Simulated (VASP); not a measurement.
# C30Sb: results and run times by method

The system is a supercell of composition C30Sb. A run at the HSE06 level (31 atoms, 1×1×1 shifted k mesh) took 28 min in VASP, with 1 MPI rank on an Intel Xeon (Emerald Rapids).

Cell: 31 atoms, edges of 6.186 Å, angles of 109.5°, 5.88 Å³ per atom. Single points with forces, stress and populations, computed with VASP 6.6.1. Settings: a 1×1×1 shifted k mesh; spin-polarised; symmetry off; total moment held.
- PBE (plane waves to 520 eV with PAW (C, Sb)): 2.0 min with 1 MPI rank on an Intel Xeon; pressure 26.5 GPa, largest force 0.140 eV/Å, net moment 1.00 μB
- r²SCAN (plane waves to 580 eV with PAW (C, Sb)): 6.0 min with 1 MPI rank on an Intel Xeon; pressure 22.3 GPa, largest force 0.381 eV/Å, net moment 1.00 μB
- HSE06 (plane waves to 520 eV with PAW (C, Sb); PRECFOCK = Fast; also field gradients): 28 min with 1 MPI rank on an Intel Xeon (Emerald Rapids); pressure 15.2 GPa, largest force 0.620 eV/Å, net moment 1.00 μB

No ratio to PBE is drawn for r²SCAN or HSE06, since the runs differ in hardware or settings. The times of r²SCAN and HSE06 include a first step with PBE, which took 2.0 min and 96 s.

Each step of the HSE06 run was launched with `mpirun -np 1 vasp_std > vasp.out`.

Times are wall-clock times, each measured once on a host shared with other jobs, which makes it rough. The 1×1×1 mesh is coarse, and a denser one would cost more. The results hold for the settings shown, and need not be converged.
